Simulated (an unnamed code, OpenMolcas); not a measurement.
# Timings for CH6AlOSi: PBE, CCSD(T) and more

CH6AlOSi (SMILES [CH3][Al][O][SiH3]) has 10 atoms, and is taken here as neutral and with spin multiplicity 2. A run at the CCSD(T)/def2-TZVPP level (230 basis functions) needed 4.7 min in the unnamed code, on 4 threads of an Intel Xeon Platinum 8488C (Sapphire Rapids).

Neighbour distances include: Si–O 1.62 Å, Al–O 1.70 Å, Al–C 1.97 Å, Si–H 1.49 Å. Single points, run with the unnamed code. Settings: unrestricted. Hardware for each run: 4 threads of an Intel Xeon Platinum 8488C (Sapphire Rapids).

| Method | Basis | Energy (hartree) | Correlation energy (hartree) | Dipole (D) | Wall time | Notes |
| --- | --- | --- | --- | --- | --- | --- |
| LDA | def2-TZVPP (230 functions) | −645.82375 | – | – | 0.95 s |  |
| BLYP-D4 | def2-TZVPP (230 functions) | −648.96649 | – | – | 1.4 s |  |
| B97M-V | def2-TZVPP (230 functions) | −648.83272 | – | – | 4.3 s |  |
| r²SCAN-D4 | def2-TZVPP (230 functions) | −648.87574 | – | 1.12 | 2.9 s | also forces |
| HSE06-D4 | def2-TZVPP (230 functions) | −648.60298 | – | – | 2.7 s |  |
| PBE0-D4 | def2-TZVPP (230 functions) | −648.62235 | – | – | 2.4 s |  |
| r²SCANh-D4 | def2-TZVPP (230 functions) | −648.86672 | – | – | 3.2 s |  |
| PBE-QIDH | def2-TZVPP (230 functions) | −648.42994 | – | – | 3.0 s | 12 frozen orbitals |
| MP2 | def2-QZVPP (434 functions) | −647.88979 | −0.63991 | – | 12 s | 12 frozen orbitals |
| RPA@PBE | def2-TZVPP (230 functions) | −648.21253 | −1.03971 | – | 3.4 s | 12 frozen orbitals |
| CCSD(T) | def2-TZVPP (230 functions) | −647.88613 | −0.65899 | – | 4.7 min | 12 frozen orbitals |

No ratio to LDA/def2-TZVPP is drawn for the higher levels, because of different settings or searches for a lower state.

Neighbour distances include: Si–O 1.62 Å, Al–O 1.70 Å, Al–C 1.97 Å, Si–H 1.49 Å. Single points, run with OpenMolcas 26.06. Settings: def2-SVP (94 functions). Each run used 1 thread of an Intel Xeon Platinum 8259CL (Cascade Lake).

| Method | Energy (hartree) | Dipole (D) | Notes |
| --- | --- | --- | --- |
| PBE | −648.21616 | 0.99 | unrestricted; also forces |
| r²SCAN | −648.53883 | 0.96 | unrestricted |
| HF | −646.89164 | 1.00 | unrestricted; also forces |
| B3LYP | −648.70108 | 0.97 | unrestricted; also forces |
| CCSD(T) | −647.42296 | – | 12 frozen orbitals; restricted open-shell |

Neighbour distances include: Si–O 1.62 Å, Al–O 1.70 Å, Al–C 1.97 Å, Si–H 1.49 Å. The geometry need not be a minimum. Single points, computed with the unnamed code. Settings: unrestricted.

| Method | Basis | Energy (hartree) | Correlation energy (hartree) | Wall time | Hardware | Notes |
| --- | --- | --- | --- | --- | --- | --- |
| PBE-D4 | def2-TZVPP (230 functions) | −648.56049 | – | 2.0 s | 4 threads, AMD EPYC 7R13 (Zen 3) |  |
| MP2 | def2-QZVPP (434 functions) | −647.88978 | −0.63991 | 2.5 s | 1 × NVIDIA H100 + 4 threads, AMD EPYC 7R13 (Zen 3) | 12 frozen orbitals |
| CCSD(T) | def2-TZVPP (230 functions) | −647.88613 | −0.65899 | 3.5 s | 1 × NVIDIA H100 + 4 threads, AMD EPYC 7R13 (Zen 3) | 12 frozen orbitals |

No ratio to PBE-D4/def2-TZVPP is drawn for MP2/def2-QZVPP or CCSD(T)/def2-TZVPP, since the runs differ in hardware and settings.

Neighbour distances at the start include: Si–O 1.62 Å, Al–O 1.74 Å, Al–C 1.97 Å, Si–H 1.49 Å. Geometry optimisation, computed with the unnamed code. Settings: def2-TZVP (172 functions); unrestricted. PBE0-D4 took 29 s on one NVIDIA H100 GPU and 4 threads of an AMD EPYC 7R13 (Zen 3). Result: energy −648.62067 hartree, dipole 1.12 D.

The CCSD(T)/def2-TZVPP (CPU) run was launched with `dft run in.yaml --threads 4 --pin off --events-out ev --progress --plain --max-ram 10444MiB`.

Times are wall-clock times, each measured once on a shared host, where other jobs can slow it. Other jobs may have used the GPU too. The unnamed code was a development build of December 2026, and later builds may differ in speed. Unless noted, its times include a search for a lower state from other starts. Results belong to these settings; their convergence is not shown here.
